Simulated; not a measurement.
# The cost of calculations on C2HBSe

C2HBSe (SMILES C#CB=[Se]) has 5 atoms, and is taken here as neutral and with spin multiplicity 1. A run at the CCSD(T)/def2-TZVPP level (155 basis functions) finished in 46 s, on 1 thread of an Intel Xeon at 2.5 GHz (Skylake/Cascade Lake).

Neighbour distances: B–Se 1.76 Å, C–C 1.23 Å, B–C 1.47 Å, C–H 1.08 Å. Single points, run with an electronic-structure code. Each one ran with 1 thread of an Intel Xeon at 2.5 GHz (Skylake/Cascade Lake).
- PBE0 (def2-TZVPD, 177 functions; also forces): 16 s; energy −2502.79052 hartree, HOMO–LUMO gap 5.32 eV, dipole 2.76 D
- CCSD(T) (def2-TZVPP, 155 functions; 12 frozen orbitals): 46 s; energy −2501.53917 hartree, correlation energy −0.69725 hartree

No ratio is drawn from the two times, since the runs differ in settings.

Another geometry was used too. Neighbour distances: B–Se 1.72 Å, C–C 1.21 Å, B–C 1.46 Å, C–H 1.05 Å. Single point, run with an electronic-structure code. Settings: def2-SVP (79 functions); no search from other starts. r²SCAN-D4 took 3.9 s on 1 thread of an Intel Xeon at 2.5 GHz (Skylake/Cascade Lake). Result: energy −2502.73645 hartree.

The CCSD(T)/def2-TZVPP run was launched with `dft run input.yaml --threads 1 --pin off --max-ram 2610MiB --events-out events.jsonl --progress --plain --runs-dir runs`.

Times are wall-clock times, each measured once on a host shared with other jobs, which makes it rough. The program was a development build of December 2026, and later builds may differ in speed. Unless noted, its times include a search for a lower state from other starts. Results belong to these settings; their convergence is not shown here.
